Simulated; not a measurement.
CH6NaO4: results and run times by method

CH6NaO4 has 12 atoms, and is taken here with a charge of +1 and with spin multiplicity 1. A run at the PBE0-D4/def2-SVP level (115 basis functions) finished in 1.2 s, on 4 threads of an Intel Xeon Platinum 8259CL (Cascade Lake).

Neighbour distances: Na–O 2.21 to 2.27 Å, C–O 1.21 to 1.31 Å, O–H 0.96 to 0.97 Å, C–H 1.09 Å. Single points, run with an electronic-structure code. Hardware for each run: 4 threads of an Intel Xeon Platinum 8259CL (Cascade Lake).

Method     Basis                     Energy (hartree)  Wall time  Notes
LDA        def2-TZVPP                −501.57329        1.5 s
PBE-D4     def2-TZVPP                −504.48204        2.8 s
r²SCAN-D4  def2-TZVPP                −504.76306        3.7 s
B3LYP-D4   def2-TZVPP                −504.99117        3.6 s
PBE0-D4    def2-SVP (115 functions)  −504.02767        1.2 s
ωB97M-V    def2-TZVPP                −504.83564        9.4 s
B2PLYP     def2-TZVPP                −504.67057        6.3 s      6 frozen orbitals

With matching settings and hardware, r²SCAN-D4/def2-TZVPP took about 1.3 times as long as PBE-D4/def2-TZVPP, ωB97M-V/def2-TZVPP about 3.4 times and B2PLYP/def2-TZVPP about 2.2 times. No ratio to PBE-D4/def2-TZVPP is drawn for PBE0-D4/def2-SVP, since the runs differ in settings.

The PBE0-D4/def2-SVP run was launched with:
    dft run input.yaml --threads 4 --pin off --max-ram 10240MiB --backend cpu --events-out ev --progress --plain --runs-dir out

Times are wall-clock times, each measured once on a shared host, where other jobs can slow it. The program was a development build of December 2026, and later builds may differ in speed. Unless noted, its times include a search for a lower state from other starts. The results hold for the settings shown, and need not be converged.
